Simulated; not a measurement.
# Timings for CH6OSi: PBE and PBE0

CH6OSi has 9 atoms, and is taken here as neutral and with spin multiplicity 1. A run at the PBE0/def2-TZVPD level (174 basis functions) finished in 1.7 s, on 1 thread of an Intel Xeon 6975P-C (Granite Rapids). Every run below took under a minute.

Neighbour distances include: Si–O 1.91 Å, Si–C 1.86 Å, Si–H 1.49 Å, O–H 0.98 Å. Single point, run with an electronic-structure code. Settings: def2-TZVPD (174 functions); no search from other starts. PBE0 took 1.7 s on 1 thread of an Intel Xeon 6975P-C (Granite Rapids). Result: energy −406.15635 hartree.

Neighbour distances at the start include: Si–O 1.64 Å, Si–C 1.78 Å, Si–H 1.50 Å, O–H 0.99 to 1.00 Å. Geometry optimisation, computed with an electronic-structure code. Settings: 6-31G* (61 functions). PBE-D4 took 30 s on 1 thread of an Arm Neoverse V1. Result: energy −406.06296 hartree, dipole 3.87 D.

The PBE0/def2-TZVPD run was launched with `dft run input.yaml --threads 1 --pin off --max-ram 2610MiB --events-out events.jsonl --progress --plain --runs-dir runs`.

Each time is the wall time of a single run on a host shared with other jobs, which makes it rough. The program was a development build of December 2026, and later builds may differ in speed. Unless noted, its times include a search for a lower state from other starts. Results belong to these settings; their convergence is not shown here.
